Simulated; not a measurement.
# BSiH6Br at 12 levels of theory: results, times and hardware

BSiH6Br has 9 atoms, and is taken here as neutral and with spin multiplicity 1. A run at the CCSD(T)/def2-TZVPP level (205 basis functions) took 30 s, on 3 threads of an Intel Xeon at 2.3 GHz. Every run below took under a minute.

Neighbour distances include: B–Br 2.31 Å, B–Si 2.01 Å, Br–H 1.43 Å, Si–H 1.49 to 1.50 Å. The geometry need not be a minimum. Single points, computed with an electronic-structure code. Each one ran with 3 threads of an Intel Xeon at 2.3 GHz.

| Method | Basis | Energy (hartree) | Correlation energy (hartree) | HOMO–LUMO gap (eV) | Wall time | Notes |
| --- | --- | --- | --- | --- | --- | --- |
| BLYP-D4 | def2-TZVPP (205 functions) | −2892.08126 | – | – | 1.4 s |  |
| PBE-D4 | def2-TZVPP (205 functions) | −2891.48679 | – | – | 1.4 s |  |
| B97M-V | def2-TZVPP (205 functions) | −2891.55030 | – | – | 5.0 s |  |
| r²SCAN-D4 | def2-TZVPP (205 functions) | −2892.01247 | – | – | 2.1 s |  |
| HF | STO-3G (38 functions) | −2858.08163 | – | – | 0.20 s |  |
| B3LYP-D4 | def2-TZVPP (205 functions) | −2892.14872 | – | – | 2.3 s |  |
| PBE0-D4 | def2-TZVPP (205 functions) | −2891.61757 | – | 6.75 | 2.2 s |  |
| ωB97M-V | def2-TZVPP (205 functions) | −2891.87266 | – | – | 5.5 s |  |
| PBE-QIDH | def2-TZVPP (205 functions) | −2891.21467 | – | – | 4.2 s | 15 frozen orbitals |
| MP2 | def2-QZVPP (396 functions) | −2890.43129 | −0.87927 | – | 16 s | 15 frozen orbitals |
| RPA@PBE | def2-TZVPP (205 functions) | −2890.39873 | −0.95179 | – | 3.1 s | 15 frozen orbitals |
| CCSD(T) | def2-TZVPP (205 functions) | −2890.10425 | −0.61225 | – | 30 s | 15 frozen orbitals |

On like hardware and at like settings, PBE-QIDH/def2-TZVPP took about 3.1 times as long as PBE-D4/def2-TZVPP, RPA@PBE/def2-TZVPP about 2.3 times and CCSD(T)/def2-TZVPP about 22 times. No ratio to PBE-D4/def2-TZVPP is drawn for MP2/def2-QZVPP, since the runs differ in settings.

The CCSD(T)/def2-TZVPP run was launched with `dft run in.yaml --threads 3 --pin off --events-out ev --progress --plain --max-ram 6092MiB`.

Each time is the wall time of a single run on a shared host, where other jobs can slow it. The times of the program are those of a development build of December 2026. Unless noted, its times include a search for a lower state from other starts. The results hold for the settings shown, and need not be converged.
